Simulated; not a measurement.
# Timings for CH4CuGaSi: HF and r²SCAN

CH4CuGaSi has 8 atoms, and is taken here as neutral and with spin multiplicity 1. A run at the r²SCAN-D4/def2-SVP level (115 basis functions) finished in 1.5 s, on 2 threads of an Intel Xeon 6975P-C (Granite Rapids). Every run below took under ten seconds.

Neighbour distances include: Ga–Si 2.55 Å, Cu–Si 2.80 Å, Cu–C 2.01 Å, Si–C 1.85 Å. Single points, computed with an electronic-structure code. Each one ran with 2 threads of an Intel Xeon 6975P-C (Granite Rapids).

| Method | Basis | Energy (hartree) | HOMO–LUMO gap (eV) | Wall time | Notes |
| --- | --- | --- | --- | --- | --- |
| r²SCAN-D4 | def2-SVP (115 functions) | −3894.61661 | 1.88 | 1.5 s | no search from other starts |
| HF | STO-3G (54 functions) | −3846.39160 | – | 2.1 s |  |

No cost ratio is given, since the runs differ in settings.

The r²SCAN-D4/def2-SVP run was launched with `dft run input.yaml --threads 2 --pin off --max-ram 4350MiB --events-out events.jsonl --progress --plain --runs-dir runs`.

Times are wall-clock times, each measured once on a shared host, where other jobs can slow it. The program was a development build of December 2026, and later builds may differ in speed. Unless noted, its times include a search for a lower state from other starts. Results belong to these settings; their convergence is not shown here.
